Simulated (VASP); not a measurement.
# Na4Y4: results and run times by method

The system is an interface cell of composition Na4Y4. A run at the r²SCAN level (8 atoms, 9×9×2 k mesh) finished in 29 min in VASP, with 1 MPI rank on an Intel Xeon (Emerald Rapids).

Cell: 8 atoms, edges of 3.598, 3.598 and 23.860 Å, angles of 90°, 90° and 120°. Single point with forces and stress, run with VASP 6.6.1. Settings: plane waves to 520 eV with PAW (Na_pv, Y_sv); a 12×12×2 k mesh; no spin polarisation. PBEsol took 16 min with 1 MPI rank on an Intel Xeon 6975P-C (Granite Rapids). Result: no gap, largest force 0.009 eV/Å.

Another structure of this composition: 8 atoms, edges of 3.767, 3.767 and 23.999 Å, angles of 90°, 90° and 120°. Single point with forces and stress, computed with VASP 6.6.1. Settings: plane waves to 440 eV with PAW (Na_pv, Y_sv); a 9×9×2 k mesh; no spin polarisation. r²SCAN took 29 min with 1 MPI rank on an Intel Xeon (Emerald Rapids). Result: no gap, largest force 0.019 eV/Å.

The time of r²SCAN includes a first step with PBE, which took 8.6 min.

Each step of the r²SCAN run was launched with `mpirun -np 1 vasp_std > vasp.out`.

Times are wall-clock times, each measured once on a shared host, where other jobs can slow it. Results belong to these settings; their convergence is not shown here.
